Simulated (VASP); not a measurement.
# Timings for FePt2Ni: PBE, r²SCAN and more

The system is a crystal of composition FePt2Ni. A run at the r²SCAN level (4 atoms, 8×8×8 k mesh) finished in 14 min in VASP, with 1 MPI rank on an AMD EPYC (Zen 5).

Cell: 4 atoms, space group P4/mmm, edges of 3.858, 3.858 and 3.640 Å, angles of 90°, 13.54 Å³ per atom. Single points with forces, stress and populations, computed with VASP 6.6.1. Settings: spin-polarised.
- PBE (plane waves to 600 eV with PAW (Fe, Ni, Pt); 4×4×6 mesh): 2.6 min with 1 MPI rank on an Intel Xeon Platinum 8375C (Ice Lake); no gap, pressure 3.1 GPa, net moment 4.85 μB
- PBEsol (plane waves to 600 eV with PAW (Fe, Ni, Pt); 10×10×10 mesh; also fields on a grid): 7.2 min with 1 MPI rank on an AMD EPYC (Zen 5); no gap, pressure −6.3 GPa, net moment 4.72 μB
- r²SCAN (plane waves to 660 eV with PAW (Fe, Ni, Pt); 8×8×8 mesh; also fields on a grid): 14 min with 1 MPI rank on an AMD EPYC (Zen 5); no gap, pressure −0.1 GPa, net moment 5.16 μB

No ratio to PBE is drawn for r²SCAN, since the runs differ in hardware and settings. The time of r²SCAN includes a first step with PBE, which took 4.0 min.

Each step of the r²SCAN run was launched with `mpirun -np 1 vasp_std > vasp.out`.

Each time is the wall time of a single run on a host shared with other jobs, which makes it rough. The results hold for the settings shown, and need not be converged.
